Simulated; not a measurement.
# C2H6Cl3InS: results and run times by method

C2H6Cl3InS has 13 atoms, and is taken here as neutral and with spin multiplicity 1. A run at the CCSD(T)/def2-SVP level (156 basis functions) needed 51 s, on 4 threads of an Arm Neoverse V1, building on an earlier run. Every run below took under a minute.

Neighbour distances: In–Cl 2.36 to 2.39 Å, In–S 2.67 Å, C–S 1.83 Å, C–H 1.10 Å. Single points, run with an electronic-structure code. Settings: no search from other starts. Hardware for each run: 4 threads of an Arm Neoverse V1.

| Method | Basis | Energy (hartree) | Correlation energy (hartree) | HOMO–LUMO gap (eV) | Dipole (D) | Wall time | Notes |
| --- | --- | --- | --- | --- | --- | --- | --- |
| PBE-D4 | def2-TZVP (296 functions) | −2048.18811 | – | 4.22 | 5.97 | 6.5 s | core potential; started from an earlier run; also forces |
| revPBE-D4 | def2-TZVP (296 functions) | −2048.75440 | – | 4.29 | – | 5.0 s | core potential; started from an earlier run |
| r²SCAN-D4 | def2-TZVP (296 functions) | −2048.93436 | – | 4.73 | – | 12 s | core potential; started from an earlier run |
| HF | STO-3G (79 functions) | −7518.42775 | – | 15.49 | – | 0.75 s |  |
| BHLYP-D4 | def2-TZVP (296 functions) | −2048.91127 | – | 8.43 | – | 11 s | core potential; started from an earlier run |
| PBE0-D4 | def2-TZVP (296 functions) | −2048.34573 | – | 6.36 | – | 11 s | core potential; started from an earlier run |
| r²SCANh-D4 | def2-TZVP (296 functions) | −2048.91208 | – | 5.50 | – | 16 s | core potential; started from an earlier run |
| MP2 | def2-TZVP (296 functions) | −2046.09711 | −1.35215 | – | – | 10 s | 26 frozen orbitals; core potential; started from an earlier run |
| RPA@PBE | def2-TZVP (296 functions) | −2046.82832 | −2.18003 | – | – | 15 s | 26 frozen orbitals; core potential; started from an earlier run |
| CCSD(T) | def2-SVP (156 functions) | −2045.05558 | −1.01287 | – | – | 51 s | 26 frozen orbitals; core potential; started from an earlier run |

No ratio to PBE-D4/def2-TZVP is drawn for the higher levels, since the runs differ in settings.

The CCSD(T)/def2-SVP run was launched with `dft run in.yaml --threads 4 --pin off --events-out ev --progress --plain --max-ram 4787MiB`.

Times are wall-clock times, each measured once on a shared host, where other jobs can slow it. The times of the program are those of a development build of December 2026. Results belong to these settings; their convergence is not shown here.
